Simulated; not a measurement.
# What PBE0 and B3LYP cost for CH8OSSi2

CH8OSSi2 (SMILES OC[SiH2][SiH2]S) has 13 atoms, and is taken here as neutral and with spin multiplicity 1. A geometry optimisation at the B3LYP-D4/def2-SVP level (122 basis functions) needed 42 s, on 2 threads of an Intel Xeon 6975P-C (Granite Rapids). Every run below took under five minutes.

Neighbour distances at the start include: Si–S 2.14 Å, Si–Si 2.25 Å, Si–C 1.86 Å, C–O 1.38 Å. Geometry optimisations, computed with an electronic-structure code. Settings: def2-SVP (122 functions).
- B3LYP-D4: 42 s on 2 threads of an Intel Xeon 6975P-C (Granite Rapids); energy −1095.01253 hartree, dipole 2.73 D
- PBE0: 74 s on 2 threads of an Intel Xeon Platinum 8488C (Sapphire Rapids); energy −1094.42151 hartree, dipole 2.86 D

No cost ratio is given, since the runs differ in hardware.

The B3LYP-D4 run was launched with `dft run input.yaml --threads 2 --pin off --max-ram 3072MiB --backend cpu --events-out ev --progress --plain --runs-dir out`.

Times are wall-clock times, each measured once on a host shared with other jobs, which makes it rough. The times of the program are those of a development build of December 2026. Unless noted, its times include a search for a lower state from other starts. The results hold for the settings shown, and need not be converged.
